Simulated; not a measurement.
Timings for C3H5Si: BLYP, CCSD(T) and more

C3H5Si (SMILES [C]#C[SiH2]C) has 9 atoms, and is taken here as neutral and with spin multiplicity 2. A run at the CCSD(T)/def2-TZVPP level (205 basis functions) took 2.1 min, on 4 threads of an AMD EPYC 7B13 (Zen 3). Every run below took under five minutes.

Neighbour distances: Si–C 1.83 to 1.86 Å, C–C 1.21 Å, Si–H 1.48 Å, C–H 1.09 Å. Single points, computed with an electronic-structure code. Settings: unrestricted. Each one ran with 4 threads of an AMD EPYC 7B13 (Zen 3).

Method     Basis                       Energy (hartree)  Correlation energy (hartree)  Dipole (D)  Wall time  Notes
BLYP-D4    def2-TZVPP (205 functions)  −406.66159        –                             –           5.5 s
revPBE-D4  def2-TZVPP (205 functions)  −406.62865        –                             –           4.5 s
B97M-V     def2-TZVPP (205 functions)  −406.63195        –                             –           13 s
r²SCAN-D4  def2-TZVPP (205 functions)  −406.60668        –                             1.38        8.0 s      also forces
HSE06-D4   def2-TZVPP (205 functions)  −406.41999        –                             –           5.5 s
PBE0-D4    def2-TZVPP (205 functions)  −406.43414        –                             –           4.5 s
ωB97X-V    def2-TZVPP (205 functions)  −406.61619        –                             –           18 s
PBE-QIDH   def2-TZVPP (205 functions)  −406.32282        –                             –           5.5 s      8 frozen orbitals
MP2        def2-QZVPP (391 functions)  −405.95727        −0.57114                      –           2.1 min    8 frozen orbitals
RPA@PBE    def2-TZVPP (205 functions)  −406.30331        −0.98658                      –           10 s       8 frozen orbitals
CCSD(T)    def2-TZVPP (205 functions)  −405.99714        −0.62492                      –           2.1 min    8 frozen orbitals

No ratio to BLYP-D4/def2-TZVPP is drawn for the higher levels, because of different settings or searches for a lower state. ⟨S²⟩ of the unrestricted determinant reaches 1.15, against 0.75 for a pure spin state.

The CCSD(T)/def2-TZVPP run was launched with:
    dft run in.yaml --threads 4 --pin off --events-out ev --progress --plain --max-ram 10444MiB

Each time is the wall time of a single run on a shared host, where other jobs can slow it. The program was a development build of December 2026, and later builds may differ in speed. Unless noted, its times include a search for a lower state from other starts. Results belong to these settings; their convergence is not shown here.
